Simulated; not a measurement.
# How long does PBE0 take for C5H2FNO2?

C5H2FNO2 (SMILES N#CC1=C(F)OC(=O)C1) has 11 atoms, and is taken here as neutral and with spin multiplicity 3, which need not be its ground state. A run at the PBE0/def2-SVPD level (205 basis functions) needed 7.5 s, on 4 threads of an Arm Neoverse V2. Every run below took under ten seconds.

Neighbour distances include: C–F 1.30 Å, C–O 1.18 to 1.42 Å, C–N 1.17 Å, C–C 1.35 to 1.52 Å. Single point, run with an electronic-structure code. Settings: def2-SVPD (205 functions); unrestricted. PBE0 took 7.5 s on 4 threads of an Arm Neoverse V2. Result: energy −495.73277 hartree.

Another geometry was used too. Neighbour distances include: C–F 1.31 Å, C–O 1.19 to 1.38 Å, C–N 1.15 Å, C–C 1.34 to 1.52 Å. Single point, computed with an electronic-structure code. Settings: def2-SVP (136 functions); unrestricted; no search from other starts. r²SCAN-D4 took 3.9 s on 4 threads of an Arm Neoverse V2. Result: energy −495.98786 hartree.

The PBE0/def2-SVPD run was launched with `dft run input.yaml --threads 4 --pin off --max-ram 7830MiB --events-out events.jsonl --progress --plain --runs-dir runs`.

Each time is the wall time of a single run on a shared host, where other jobs can slow it. The program was a development build of December 2026, and later builds may differ in speed. Unless noted, its times include a search for a lower state from other starts. The results hold for the settings shown, and need not be converged.
